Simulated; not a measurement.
# What HF and r²SCAN cost for CH2I2

CH2I2 (SMILES I.[CH]I) has 5 atoms, and is taken here as neutral and with spin multiplicity 1. A run at the r²SCAN-D4/def2-SVP level (76 basis functions) finished in 1.9 s, on 1 thread of an Arm Neoverse V2. Every run below took under ten seconds.

Neighbour distances: C–I 2.03 Å, I–H 1.57 Å, C–H 1.10 Å. No bond of normal length joins CHI and HI, which come within 3.44 Å. Single points, computed with an electronic-structure code. Hardware for each run: 1 thread of an Arm Neoverse V2.
- r²SCAN-D4 (def2-SVP, 76 functions; no search from other starts; core potential): 1.9 s; energy −634.72278 hartree
- HF (STO-3G, 61 functions): 1.1 s; energy −13739.76501 hartree

No cost ratio is given, since the runs differ in settings.

The r²SCAN-D4/def2-SVP run was launched with `dft run input.yaml --threads 1 --pin off --max-ram 2610MiB --events-out events.jsonl --progress --plain --runs-dir runs`.

Each time is the wall time of a single run on a host shared with other jobs, which makes it rough. The program was a development build of December 2026, and later builds may differ in speed. Unless noted, its times include a search for a lower state from other starts. Results belong to these settings; their convergence is not shown here.
